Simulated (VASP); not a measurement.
The cost of calculations on CsS2I

The system is a crystal of composition CsS2I. A run at the r²SCAN level (4 atoms, 7×7×7 k mesh) finished in 6.2 min in VASP, with 1 MPI rank on an Intel Xeon. Every run below took under ten minutes.

Starting cell: 4 atoms, space group R-3m, edges of 5.313 Å, angles of 70.7°, 32.35 Å³ per atom. Relaxation of cell and atoms, computed with VASP 6.6.1. Settings: plane waves to 500 eV with PAW (Cs_sv, I, S); a 4×4×4 k mesh; no spin polarisation. PBE took 3.1 min with 1 MPI rank on an Intel Xeon. Result: relaxed volume 36.73 Å³/atom, no gap.

Another cell: 4 atoms, space group R-3m, edges of 5.324 Å, angles of 70.7°, 32.54 Å³ per atom. Single point with forces, stress and fields on a grid, computed with VASP 6.6.1. Settings: plane waves to 550 eV with PAW (Cs_sv, I, S); a 7×7×7 k mesh; no spin polarisation. r²SCAN took 6.2 min with 1 MPI rank on an Intel Xeon. Result: no gap, pressure 1.4 GPa, largest force 0.252 eV/Å.

The time of r²SCAN includes a first step with PBE, which took 88 s.

Each step of the r²SCAN run was launched with:
    mpirun -np 1 vasp_std > vasp.out

Times are wall-clock times, each measured once on a shared host, where other jobs can slow it. Results belong to these settings; their convergence is not shown here.
